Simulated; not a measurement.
# What PBE and r²SCAN cost for RuSi2

The system is a crystal of composition RuSi2. A run at the r²SCAN level (3 atoms, 12×12×6 k mesh) took 9.5 s, on 1 thread of an Intel Xeon at 2.7 GHz. Every run below took under a minute.

Cell: 3 atoms, space group P-6m2, edges of 3.078, 3.078 and 5.602 Å, angles of 90°, 90° and 120°, 15.32 Å³ per atom. Single points with forces and stress, computed with an electronic-structure code. Settings: a 12×12×6 k mesh; no spin polarisation. Hardware for each run: 1 thread of an Intel Xeon at 2.7 GHz.

| Method | Basis | Gap (eV) | Pressure (GPa) | Largest force (eV/Å) | Wall time | Notes |
| --- | --- | --- | --- | --- | --- | --- |
| PBE | PAW, 420 eV | none | 0.0 | 0.001 | 42 s | also bands on a path, DOS, Bader charges, populations and fields on a grid |
| r²SCAN | PAW, 500 eV | 0.13 | −2.7 | 0.290 | 9.5 s |  |

No cost ratio is given, since the runs differ in settings.

The r²SCAN run was launched with `dft run input.yaml --threads 1 --pin off --max-ram 2560MiB --backend cpu --events-out ev --progress --plain --runs-dir out`.

Each time is the wall time of a single run on a shared host, where other jobs can slow it. The program was a development build of December 2026, and later builds may differ in speed. Gaps are read on the k mesh, which can miss the band edges. Results belong to these settings; their convergence is not shown here.
